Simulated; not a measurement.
# The cost of calculations on Ti2H2O5

Ti2H2O5 has 9 atoms, and is taken here with a charge of −1 and with spin multiplicity 2. A run at the PBE0-D4/def2-TZVPD level (314 basis functions) took 47 s, on 4 threads of an Arm Neoverse V2. Every run below took under a minute.

Neighbour distances: Ti–Ti 2.41 Å, Ti–O 1.74 to 2.03 Å, O–H 0.97 Å. Single points, computed with an electronic-structure code. Settings: def2-TZVPD (314 functions); unrestricted; no search from other starts. Each run used 4 threads of an Arm Neoverse V2.

| Method | Energy (hartree) | Wall time | Notes |
| --- | --- | --- | --- |
| PBE-D4 | −2076.03707 | 16 s | started from an earlier run |
| PBE0-D4 | −2076.00659 | 47 s |  |
| r²SCANh-D4 | −2076.53746 | 47 s | started from an earlier run |

No ratio to PBE-D4 is drawn for PBE0-D4 or r²SCANh-D4, because of different settings or a start from an earlier run. The highest filled level lies above zero in at least one run, where the extra charge is then held only by the finite basis.

The PBE0-D4 run was launched with `dft run in.yaml --threads 4 --pin off --events-out ev --progress --plain --max-ram 4787MiB`.

Each time is the wall time of a single run on a host shared with other jobs, which makes it rough. The times of the program are those of a development build of December 2026. The results hold for the settings shown, and need not be converged.
